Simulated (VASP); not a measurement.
# The cost of calculations on BaScO2

The system is a crystal of composition BaScO2. A run at the r²SCAN level (4 atoms, 9×9×9 k mesh) finished in 11 min in VASP, with 1 MPI rank on an Intel Xeon.

Cell: 4 atoms, space group R-3m, edges of 3.423, 3.423 and 6.187 Å, angles of 106.1°, 90° and 120°, 14.87 Å³ per atom. Single points with forces and stress, run with VASP 6.6.1. Settings: no spin polarisation.

| Method | Basis | k mesh | Gap (eV) | Pressure (GPa) | Largest force (eV/Å) | Wall time | Hardware | Notes |
| --- | --- | --- | --- | --- | --- | --- | --- | --- |
| PBEsol | PAW (Ba_sv, O, Sc_sv), 600 eV | 6×6×6 | none | 0.9 | 2.467 | 46 s | 1 MPI rank, AMD EPYC (Zen 5) | also fields on a grid |
| r²SCAN | PAW (Ba_sv, O, Sc_sv), 660 eV | 9×9×9 | none | 4.5 | 2.692 | 11 min | 1 MPI rank, Intel Xeon |  |

No cost ratio is given, since the runs differ in hardware and settings. The forces show that the atoms are well away from equilibrium. The time of r²SCAN includes a first step with PBE, which took 3.5 min.

Each step of the r²SCAN run was launched with `mpirun -np 1 vasp_std > vasp.out`.

Each time is the wall time of a single run on a host shared with other jobs, which makes it rough. The results hold for the settings shown, and need not be converged.
